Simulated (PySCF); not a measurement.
# C5H8O2: results and run times by method

C5H8O2 (SMILES OCC=C=CCO) has 15 atoms, and is taken here as neutral and with spin multiplicity 1. An NMR calculation at the HSE06/6-31++G** level (174 basis functions) needed 48 s in PySCF, on 1 thread of an Arm Neoverse V2. Every run below took under five minutes.

Neighbour distances: C–O 1.40 to 1.41 Å, C–C 1.30 to 1.51 Å, O–H 0.96 to 0.97 Å, C–H 1.08 to 1.10 Å. NMR calculations, run with PySCF 2.14.0 (with in-house routines). Settings: density fitting. Hardware for each run: 1 thread of an Arm Neoverse V2.

| Method | Basis | Mean C shielding (ppm) | Mean H shielding (ppm) | HOMO–LUMO gap (eV) | Wall time | Notes |
| --- | --- | --- | --- | --- | --- | --- |
| OLYP | ANO-RCC-VDZP (138 functions) | 83.4 | 27.82 | 5.01 | 63 s |  |
| HSE06 | 6-31++G** (174 functions) | 95.5 | 28.01 | 6.39 | 48 s | also field gradients |
| PBE0 | pcSseg-1 (159 functions) | 76.9 | 27.95 | 7.37 | 14 s | also field gradients |

No ratio to OLYP/ANO-RCC-VDZP is drawn for HSE06/6-31++G** or PBE0/pcSseg-1, since the runs differ in settings.

Each time is the wall time of a single run on a shared host, where other jobs can slow it. The results hold for the settings shown, and need not be converged.
